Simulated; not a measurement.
# Timings for C4H10B: HF and r²SCAN

C4H10B (SMILES CB[C+](C)C) has 15 atoms, and is taken here with a charge of +1 and with spin multiplicity 1. A run at the r²SCAN-D4/def2-SVP level (120 basis functions) finished in 1.1 s, on 2 threads of an Intel Xeon 6975P-C (Granite Rapids).

Neighbour distances: C–C 1.45 Å, B–C 1.53 to 1.56 Å, C–H 1.09 to 1.10 Å, B–H 1.17 Å. Single points, run with an electronic-structure code. Each one ran with 2 threads of an Intel Xeon 6975P-C (Granite Rapids).
- r²SCAN-D4 (def2-SVP, 120 functions; no search from other starts): 1.1 s; energy −182.72965 hartree
- HF (STO-3G, 35 functions): 0.12 s; energy −179.59345 hartree

No cost ratio is given, since the runs differ in settings.

The r²SCAN-D4/def2-SVP run was launched with `dft run input.yaml --threads 2 --pin off --max-ram 4350MiB --events-out events.jsonl --progress --plain --runs-dir runs`.

Each time is the wall time of a single run on a shared host, where other jobs can slow it. The times of the program are those of a development build of December 2026. Unless noted, its times include a search for a lower state from other starts. Results belong to these settings; their convergence is not shown here.
